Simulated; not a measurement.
# Timings for C7H6O3: BLYP, r²SCANh and more

C7H6O3 has 16 atoms, and is taken here with a charge of +1 and with spin multiplicity 2. A run at the r²SCANh/6-31++G** level (216 basis functions) needed 49 s, on 2 threads of an AMD EPYC 7R13 (Zen 3).

Neighbour distances: C–O 1.20 to 1.35 Å, C–C 1.38 to 1.48 Å, O–H 0.96 to 0.97 Å, C–H 1.08 to 1.09 Å. Single points, computed with an electronic-structure code. Settings: unrestricted. Each one ran with 2 threads of an AMD EPYC 7R13 (Zen 3).
- BLYP-D3(BJ) (def2-mTZVP, 223 functions; also forces): 54 s; energy −495.80323 hartree
- revPBE-D4 (def2-SVP, 170 functions; also forces): 15 s; energy −495.29426 hartree
- r²SCANh (6-31++G**, 216 functions): 49 s; energy −495.46555 hartree

No ratio to BLYP-D3(BJ)/def2-mTZVP is drawn for r²SCANh/6-31++G**, since the runs differ in settings.

The r²SCANh/6-31++G** run was launched with `dft run in.yaml --threads 2 --pin off --events-out ev --progress --plain --max-ram 20480MiB --backend cpu`.

Times are wall-clock times, each measured once on a host shared with other jobs, which makes it rough. The program was a development build of December 2026, and later builds may differ in speed. Unless noted, its times include a search for a lower state from other starts. Results belong to these settings; their convergence is not shown here.
